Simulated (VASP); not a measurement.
CoPd3 at 2 levels of theory: results, times and hardware

The system is a crystal of composition CoPd3. A relaxation of cell and atoms at the r²SCAN level (4 atoms, 12×12×12 k mesh) took 22 min in VASP, with 4 MPI ranks on an AMD EPYC 7R43 (Zen 3).

Starting cell: 4 atoms, space group Pm-3m, edges of 3.850 Å, angles of 90°, 14.27 Å³ per atom. Relaxations of cell and atoms, computed with VASP 6.6.1. Further output: populations. Settings: spin-polarised.

Method  Basis                 k mesh    Relaxed volume (Å³/atom)  Gap (eV)  Net moment (μB)  Wall time  Hardware
PBEsol  PAW (Co, Pd), 600 eV  6×6×6     13.71                     none      2.72             2.4 min    1 MPI rank, Intel Xeon
r²SCAN  PAW (Co, Pd), 490 eV  12×12×12  14.28                     none      3.13             22 min     4 MPI ranks, AMD EPYC 7R43 (Zen 3)

No ratio is drawn from the two times, since the runs differ in hardware and settings. A busy host probably lengthened the run of r²SCAN.

The r²SCAN run was launched with:
    mpirun -np 4 vasp_std > vasp.out

Each time is the wall time of a single run on a shared host, where other jobs can slow it. Results belong to these settings; their convergence is not shown here.
